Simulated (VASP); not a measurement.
# BeY26N27: results and run times by method

The system is a supercell of composition BeY26N27 with a charge of −1 per cell. A run at the r²SCAN level (54 atoms, 2×2×2 k mesh) took 12 min in VASP, on one NVIDIA H100 GPU and 4 MPI ranks on an AMD EPYC 7R13 (Zen 3).

Cell: 54 atoms, edges of 10.388 Å, angles of 60°, 14.68 Å³ per atom. Single points with forces and stress, run with VASP 6.6.1. Settings: a 2×2×2 k mesh; no spin polarisation.

| Method | Basis | Largest force (eV/Å) | Wall time | Hardware | Notes |
| --- | --- | --- | --- | --- | --- |
| PBE | PAW (Be, N, Y_sv), 520 eV | 0.029 | 35 min | 1 MPI rank, AMD EPYC (Zen 5) |  |
| r²SCAN | PAW (Be, N, Y_sv), 580 eV | 0.026 | 12 min | 1 × NVIDIA H100 + 4 MPI ranks, AMD EPYC 7R13 (Zen 3) | also field gradients |

No ratio is drawn from the two times, since the runs differ in hardware and settings. The time of r²SCAN includes a first step with PBE, which took 6.4 min.

Each step of the r²SCAN run was launched with `mpirun -np 4 vasp_std > vasp.out`.

Times are wall-clock times, each measured once on a host shared with other jobs, which makes it rough. Other jobs may have used the GPU too. The results hold for the settings shown, and need not be converged.
